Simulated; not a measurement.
Timings for C23H22N2S4: PBE, PBE0 and more

C23H22N2S4 (SMILES Cc1cc(-c2sc(-c3sc(-c4sc(N(C)C)cc4C)cc3C)cc2C)sc1C#N) has 51 atoms, and is taken here as neutral and with spin multiplicity 1. A run at the PBE0-D4/def2-TZVP level (1055 basis functions) finished in 13 s, on one NVIDIA H100 GPU and 2 threads of an AMD EPYC 7R13 (Zen 3), building on an earlier run. Every run below took under a minute.

Neighbour distances: C–S 1.75 to 1.77 Å, C–N 1.18 to 1.45 Å, C–C 1.40 to 1.50 Å, C–H 1.10 to 1.12 Å. Single points, run with an electronic-structure code. Settings: def2-TZVP (1055 functions); no search from other starts; density fitting; started from an earlier run. Hardware for each run: one NVIDIA H100 GPU and 2 threads of an AMD EPYC 7R13 (Zen 3).

Method     Energy (hartree)  HOMO–LUMO gap (eV)  Dipole (D)  Wall time  Notes
PBE-D4     −2590.49815       1.52                10.19       10 s       also forces
r²SCAN-D4  −2591.71307       1.65                –           17 s
PBE0-D4    −2590.68205       2.77                –           13 s

No ratio to PBE-D4 is drawn for r²SCAN-D4 or PBE0-D4, since the runs differ in settings.

The PBE0-D4 run was launched with:
    dft run in.yaml --threads 2 --pin off --events-out ev --progress --plain --max-ram 32768MiB --backend cuda --devices 0, --max-vram 18GiB

Each time is the wall time of a single run on a shared host, where other jobs can slow it. Other jobs may have used the GPU too. The program was a development build of December 2026, and later builds may differ in speed. Results belong to these settings; their convergence is not shown here.
